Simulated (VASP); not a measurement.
# PdHg2 at 2 levels of theory: results, times and hardware

The system is a crystal of composition PdHg2. A run at the HSE06 level (6 atoms, 2×2×4 k mesh) finished in 1.9 h in VASP, with 1 MPI rank on an Intel Xeon (Emerald Rapids).

Cell: 6 atoms, space group Pnnm, edges of 5.766, 6.489 and 3.117 Å, angles of 90°, 19.44 Å³ per atom. Single point with forces, stress and populations, computed with VASP 6.6.1. Settings: plane waves to 400 eV with PAW (Hg, Pd); a 2×2×4 k mesh; spin-polarised. HSE06 took 1.9 h with 1 MPI rank on an Intel Xeon (Emerald Rapids). Result: no gap, pressure 20.4 GPa, largest force 0.441 eV/Å.

The time of HSE06 includes a first step with PBE, which took 54 s.

Another cell: 6 atoms, space group Pnnm, edges of 5.764, 6.486 and 3.116 Å, angles of 90°, 19.42 Å³ per atom. Single point with forces and stress, computed with VASP 6.6.1. Settings: plane waves to 550 eV with PAW (Hg, Pd); a 6×5×11 k mesh; no spin polarisation. r²SCAN took 8.9 min with 1 MPI rank on an Intel Xeon. Result: no gap, pressure 20.9 GPa, largest force 0.482 eV/Å.

The time of r²SCAN includes a first step with PBE, which took 2.6 min.

Each step of the HSE06 run was launched with `mpirun -np 1 vasp_std > vasp.out`.

Each time is the wall time of a single run on a shared host, where other jobs can slow it. The 2×2×4 mesh is coarse, and a denser one would cost more. The results hold for the settings shown, and need not be converged.
